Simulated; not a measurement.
# What PBE and r²SCAN cost for BaCdSbF

The system is a crystal of composition BaCdSbF. A run at the r²SCAN level (8 atoms, 6×6×4 k mesh) took 41 s, on 1 thread of an Intel Xeon Platinum 8488C (Sapphire Rapids). Every run below took under five minutes.

Starting cell: 8 atoms, space group P6_3mc, edges of 4.714, 4.714 and 12.100 Å, angles of 90°, 90° and 120°, 29.11 Å³ per atom. Relaxation of cell and atoms, computed with an electronic-structure code. Settings: plane waves to 420 eV with PAW; a 6×6×4 k mesh; no spin polarisation. PBE took 3.3 min on 1 thread of an Intel Xeon Platinum 8488C (Sapphire Rapids). Result: relaxed volume 29.57 Å³/atom, gap 0.81 eV.

Another cell: 8 atoms, space group P6_3mc, edges of 4.724, 4.724 and 12.240 Å, angles of 90°, 90° and 120°, 29.57 Å³ per atom. Single point with forces and stress, computed with an electronic-structure code. Settings: plane waves to 500 eV with PAW; a 6×6×4 k mesh; no spin polarisation. r²SCAN took 41 s on 1 thread of an Intel Xeon Platinum 8488C (Sapphire Rapids). Result: gap 1.21 eV, pressure −1.0 GPa, largest force 0.095 eV/Å.

The r²SCAN run was launched with `dft run input.yaml --threads 1 --pin off --max-ram 2560MiB --backend cpu --events-out ev --progress --plain --runs-dir out`.

Times are wall-clock times, each measured once on a shared host, where other jobs can slow it. The program was a development build of December 2026, and later builds may differ in speed. Gaps are read on the k mesh, which can miss the band edges. Results belong to these settings; their convergence is not shown here.
